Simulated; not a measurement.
# C7H5ClO2 at 2 levels of theory: results, times and hardware

C7H5ClO2 (SMILES O=C(O)c1ccc(Cl)cc1) has 15 atoms, and is taken here as neutral and with spin multiplicity 3, which need not be its ground state. A run at the B3LYP-D4/def2-TZVP level (346 basis functions) took 2.1 min, on 4 threads of an Intel Xeon at 2.5 GHz (Skylake/Cascade Lake). Every run below took under five minutes.

Neighbour distances include: C–Cl 1.74 Å, C–O 1.21 to 1.35 Å, C–C 1.38 to 1.48 Å, O–H 0.97 Å. Single point, computed with an electronic-structure code. Settings: def2-TZVP (346 functions); unrestricted. B3LYP-D4 took 2.1 min on 4 threads of an Intel Xeon at 2.5 GHz (Skylake/Cascade Lake). Result: energy −880.51236 hartree.

Another geometry was used too. Neighbour distances include: C–Cl 1.72 Å, C–O 1.21 to 1.34 Å, C–C 1.38 to 1.48 Å, O–H 0.97 Å. Single point, computed with an electronic-structure code. Settings: def2-SVP (169 functions); unrestricted; no search from other starts. r²SCAN-D4 took 2.5 s on 4 threads of an AMD EPYC 9R45 (Zen 5). Result: energy −879.59013 hartree.

The B3LYP-D4/def2-TZVP run was launched with `dft run input.yaml --threads 4 --pin off --max-ram 11264MiB --backend cpu --events-out ev --progress --plain --runs-dir out`.

Times are wall-clock times, each measured once on a shared host, where other jobs can slow it. The times of the program are those of a development build of December 2026. Unless noted, its times include a search for a lower state from other starts. The results hold for the settings shown, and need not be converged.
